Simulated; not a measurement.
# The cost of calculations on C3H2Cl

C3H2Cl has 6 atoms, and is taken here with a charge of −1 and with spin multiplicity 1. A run at the CCSD(T)/def2-TZVPPD level (196 basis functions) needed 61 s, on 2 threads of an Arm Neoverse V1. Every run below took under five minutes.

Neighbour distances: C–C 1.37 to 1.47 Å, Cl–H 1.30 Å, C–H 1.09 Å. No bond of normal length joins C3H and HCl, which come within 2.96 Å. Single points, computed with an electronic-structure code. Settings: def2-TZVPPD (196 functions). Each run used 2 threads of an Arm Neoverse V1.

| Method | Energy (hartree) | Correlation energy (hartree) | HOMO–LUMO gap (eV) | Wall time | Notes |
| --- | --- | --- | --- | --- | --- |
| PBE-D4 | −575.28212 | – | – | 2.0 s |  |
| r²SCAN-D4 | −575.51195 | – | – | 4.2 s |  |
| B3LYP-D4 | −575.64383 | – | – | 3.2 s |  |
| PBE0-D4 | −575.32144 | – | 3.10 | 2.9 s |  |
| ωB97M-V | −575.55241 | – | – | 9.5 s |  |
| CCSD(T) | −574.87154 | −0.72217 | – | 61 s | 8 frozen orbitals |

At the same numerical settings on the same kind of machine, r²SCAN-D4 took about 2.0 times as long as PBE-D4, ωB97M-V about 4.6 times and CCSD(T) about 30 times.

The CCSD(T) run was launched with `dft run in.yaml --threads 2 --pin off --events-out ev --progress --plain --max-ram 4352MiB`.

Times are wall-clock times, each measured once on a host shared with other jobs, which makes it rough. The program was a development build of December 2026, and later builds may differ in speed. Unless noted, its times include a search for a lower state from other starts. Results belong to these settings; their convergence is not shown here.
